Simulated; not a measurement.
# What PBE and r²SCAN cost for ScSi71N96

The system is a supercell of composition ScSi71N96. A run at the r²SCAN level (168 atoms, 1×1×1 k mesh) needed 10 s, on one NVIDIA H100 GPU and 4 threads of an AMD EPYC 7R13 (Zen 3). Every run below took under a minute.

Cell: 168 atoms, edges of 13.273, 13.273 and 11.705 Å, angles of 90°, 90° and 120°, 10.63 Å³ per atom. Single points with forces, computed with an electronic-structure code. Settings: a 1×1×1 k mesh; spin-polarised; total moment held. Hardware for each run: one NVIDIA H100 GPU and 4 threads of an AMD EPYC 7R13 (Zen 3).
- PBE (plane waves to 420 eV with PAW (an earlier set); started from an earlier run): 7.1 s; gap 0.02 eV, largest force 0.010 eV/Å, net moment 1.00 μB
- r²SCAN (plane waves to 500 eV with PAW (an earlier set)): 10 s; gap 0.03 eV, largest force 0.238 eV/Å, net moment 1.00 μB

No ratio is drawn from the two times, since the runs differ in settings.

Each time is the wall time of a single run on a host shared with other jobs, which makes it rough. Other jobs may have used the GPU too. The program was a development build of December 2026, and later builds may differ in speed. With spin, its times can include a search for a lower state. Gaps lie between the cell's highest filled and lowest empty level on the k mesh. Results belong to these settings; their convergence is not shown here.
